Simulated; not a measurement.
# What PBE and CCSD(T) cost for CH4F2Si

CH4F2Si has 8 atoms, and is taken here as neutral and with spin multiplicity 1. A run at the CCSD(T)/def2-TZVPP level (191 basis functions) needed 23 s, on 2 threads of an AMD EPYC 9R45 (Zen 5). Every run below took under a minute.

Neighbour distances: Si–F 1.59 Å, Si–C 1.84 Å, Si–H 1.48 Å, C–H 1.09 Å. The geometry need not be a minimum. Single points, computed with an electronic-structure code. Each run used 2 threads of an AMD EPYC 9R45 (Zen 5).

| Method | Basis | Energy (hartree) | Correlation energy (hartree) | HOMO–LUMO gap (eV) | Wall time | Notes |
| --- | --- | --- | --- | --- | --- | --- |
| LDA | def2-TZVPP (191 functions) | −527.13712 | – | – | 0.55 s |  |
| PBE-D4 | def2-TZVPP (191 functions) | −529.55923 | – | – | 0.80 s |  |
| B97M-V | def2-TZVPP (191 functions) | −529.81436 | – | – | 3.2 s |  |
| r²SCAN-D4 | def2-TZVPP (191 functions) | −529.82783 | – | – | 1.4 s |  |
| HF | STO-3G (28 functions) | −521.46974 | – | – | 0.10 s |  |
| B3LYP-D4 | def2-TZVPP (191 functions) | −529.99254 | – | – | 1.1 s |  |
| PBE0-D4 | def2-TZVPP (191 functions) | −529.59738 | – | 10.42 | 1.2 s |  |
| ωB97M-V | def2-TZVPP (191 functions) | −529.86537 | – | – | 3.1 s |  |
| B2PLYP | def2-TZVPP (191 functions) | −529.69891 | – | – | 1.9 s | 8 frozen orbitals |
| MP2 | def2-QZVPP (361 functions) | −529.17263 | −0.86749 | – | 6.0 s | 8 frozen orbitals |
| RPA@PBE | def2-TZVPP (191 functions) | −529.49410 | −1.26064 | – | 1.8 s | 8 frozen orbitals |
| CCSD(T) | def2-TZVPP (191 functions) | −529.13024 | −0.84638 | – | 23 s | 8 frozen orbitals |

On like hardware and at like settings, B2PLYP/def2-TZVPP took about 0.60 times as long as B97M-V/def2-TZVPP, RPA@PBE/def2-TZVPP about 0.55 times and CCSD(T)/def2-TZVPP about 7.3 times. A ratio under one can come from fewer iterations or a quieter host. No ratio to B97M-V/def2-TZVPP is drawn for MP2/def2-QZVPP, since the runs differ in settings.

The CCSD(T)/def2-TZVPP run was launched with `dft run in.yaml --threads 2 --pin off --events-out ev --progress --plain --max-ram 4352MiB`.

Times are wall-clock times, each measured once on a host shared with other jobs, which makes it rough. The times of the program are those of a development build of December 2026. Unless noted, its times include a search for a lower state from other starts. The results hold for the settings shown, and need not be converged.
